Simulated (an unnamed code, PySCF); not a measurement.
# Timings for C5H7Cl3: OPBE, PBE0 and more

C5H7Cl3 (SMILES C=C(C)CC(Cl)(Cl)Cl) has 15 atoms, and is taken here as neutral and with spin multiplicity 1. An NMR calculation at the PBE0/pcSseg-1 level (192 basis functions) finished in 52 s in PySCF, on 1 thread of an Arm Neoverse N1.

Neighbour distances: C–Cl 1.78 to 1.79 Å, C–C 1.32 to 1.52 Å, C–H 1.08 to 1.09 Å. NMR calculations with field gradients, run with PySCF 2.14.0 (with in-house routines). Settings: density fitting. Hardware for each run: 1 thread of an Arm Neoverse N1.

| Method | Basis | Mean C shielding (ppm) | Mean H shielding (ppm) | HOMO–LUMO gap (eV) | Wall time | Notes |
| --- | --- | --- | --- | --- | --- | --- |
| OPBE | def2-SVP (159 functions) | 103.2 | 28.50 | 4.94 | 54 s | also a triplet excitation |
| PBE0 | pcSseg-1 (192 functions) | 88.1 | 28.33 | 6.77 | 52 s |  |

No ratio is drawn from the two times, since the runs differ in settings.

Neighbour distances: C–Cl 1.78 to 1.79 Å, C–C 1.32 to 1.52 Å, C–H 1.08 to 1.09 Å. Single point, run with the unnamed code. Settings: def2-SVP (159 functions); no search from other starts. r²SCAN-D4 result: energy −1574.53803 hartree.

The r²SCAN-D4/def2-SVP run was launched with `dft run input.yaml --threads 4 --pin off --max-ram 7830MiB --events-out events.jsonl --progress --plain --runs-dir runs`.

Times are wall-clock times, each measured once on a shared host, where other jobs can slow it. The unnamed code was a development build of December 2026. Results belong to these settings; their convergence is not shown here.
